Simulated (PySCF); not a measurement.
# How long does B3LYP take for C18H15P?

C18H15P (SMILES c1ccc(P(c2ccccc2)c2ccccc2)cc1) has 34 atoms, and is taken here as neutral and with spin multiplicity 1. An NMR calculation at the B3LYP/pcSseg-1 level (405 basis functions) took 3.3 min in PySCF, on 1 thread of an AMD EPYC 9R14 (Zen 4). Every run below took under ten minutes.

Neighbour distances: C–P 1.84 Å, C–C 1.38 to 1.39 Å, C–H 1.08 Å. NMR calculations, run with PySCF 2.14.0 (with in-house routines). Settings: pcSseg-1 (405 functions); density fitting. Each one ran with 1 thread of an AMD EPYC 9R14 (Zen 4).
- PBE: 5.6 min; mean C shielding 46.5 ppm, mean H shielding 24.25 ppm, HOMO–LUMO gap 3.80 eV
- B3LYP: 3.3 min; mean C shielding 43.0 ppm, mean H shielding 24.47 ppm, HOMO–LUMO gap 5.29 eV
- PBE0 (also fields on a grid): 8.5 min; mean C shielding 48.7 ppm, mean H shielding 24.21 ppm, HOMO–LUMO gap 5.64 eV

No ratio to PBE is drawn for B3LYP or PBE0, because of different settings or possibly different loads on the hosts. A busy host probably lengthened the runs of PBE and PBE0.

Times are wall-clock times, each measured once on a shared host, where other jobs can slow it. The results hold for the settings shown, and need not be converged.
